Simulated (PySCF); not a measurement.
# What M06-L and B3LYP cost for LrSF

LrSF has 3 atoms, and is taken here as neutral and with spin multiplicity 1. A run at the B3LYP level (119 basis functions) took 5.6 s in PySCF, on 2 threads of an Arm Neoverse V2, building on an earlier run.

Neighbour distances: Lr–S 2.30 Å, Lr–F 1.99 Å. Single points with forces, run with PySCF 2.14.0. Settings: Lr Stuttgart RSC 1997 with ECP60, S def2-SVP, F def2-SVP (119 functions); density fitting; started from an earlier run. Each one ran with 2 threads of an Arm Neoverse V2.
- M06-L: 8.6 s; energy −1506.13416 hartree, HOMO–LUMO gap 2.25 eV, dipole 7.89 D
- B3LYP: 5.6 s; energy −1506.67290 hartree, HOMO–LUMO gap 2.48 eV, dipole 7.14 D

No cost ratio is given, because of a start from an earlier run.

The B3LYP run was launched with `OMP_NUM_THREADS=2 python run.py`.

Each time is the wall time of a single run on a shared host, where other jobs can slow it. Results belong to these settings; their convergence is not shown here.
